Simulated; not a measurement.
# The cost of calculations on C12H8N2Ru

C12H8N2Ru has 23 atoms, and is taken here with a charge of −1 and with spin multiplicity 2. A run at the PBE0-D4/def2-SVP level (267 basis functions) finished in 34 s, on 4 threads of an Arm Neoverse V1. Every run below took under a minute.

Neighbour distances: Ru–C 2.17 to 2.19 Å, C–N 1.17 Å, C–C 1.43 to 1.45 Å, C–H 1.10 Å. Single points, computed with an electronic-structure code. Settings: def2-SVP (267 functions); unrestricted; no search from other starts; core potential. Each run used 4 threads of an Arm Neoverse V1.

| Method | Energy (hartree) | Wall time | Notes |
| --- | --- | --- | --- |
| PBE-D4 | −665.46800 | 16 s | started from an earlier run |
| r²SCAN-D4 | −665.82662 | 36 s | started from an earlier run |
| PBE0-D4 | −665.44611 | 34 s |  |

No ratio to PBE-D4 is drawn for r²SCAN-D4 or PBE0-D4, because of different settings or a start from an earlier run. The highest filled level lies above zero in at least one run, where the extra charge is then held only by the finite basis.

The PBE0-D4 run was launched with `dft run in.yaml --threads 4 --pin off --events-out ev --progress --plain --max-ram 6963MiB`.

Times are wall-clock times, each measured once on a shared host, where other jobs can slow it. The times of the program are those of a development build of December 2026. The results hold for the settings shown, and need not be converged.
